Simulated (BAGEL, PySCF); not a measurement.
C3H7N at 2 levels of theory: results, times and hardware

C3H7N (SMILES CC=[N+]C) has 11 atoms, and is taken here with a charge of +1 and with spin multiplicity 2. A run at the ωB97X-D3(BJ)/def2-TZVP level (166 basis functions) took 12 s in PySCF, on 1 thread of an Intel Xeon Platinum 8488C (Sapphire Rapids). Every run below took under a minute.

Neighbour distances: C–N 1.24 to 1.40 Å, C–C 1.49 Å, C–H 1.10 to 1.11 Å. Single point, computed with PySCF 2.14.0 (with in-house routines). Settings: def2-TZVP (166 functions); unrestricted; density fitting. ωB97X-D3(BJ) took 12 s on 1 thread of an Intel Xeon Platinum 8488C (Sapphire Rapids). Result: energy −173.08777 hartree.

Another geometry was used too. Neighbour distances: C–N 1.26 to 1.44 Å, C–C 1.50 Å, C–H 1.08 to 1.09 Å. Single point, computed with BAGEL 1.2.2. Settings: 6-31G* (70 functions); unrestricted; density fitting with qzvpp-jkfit. HF took 2.3 s on 1 thread of an Intel Xeon 6975P-C (Granite Rapids). Result: energy −171.80789 hartree.

Times are wall-clock times, each measured once on a host shared with other jobs, which makes it rough. Results belong to these settings; their convergence is not shown here.
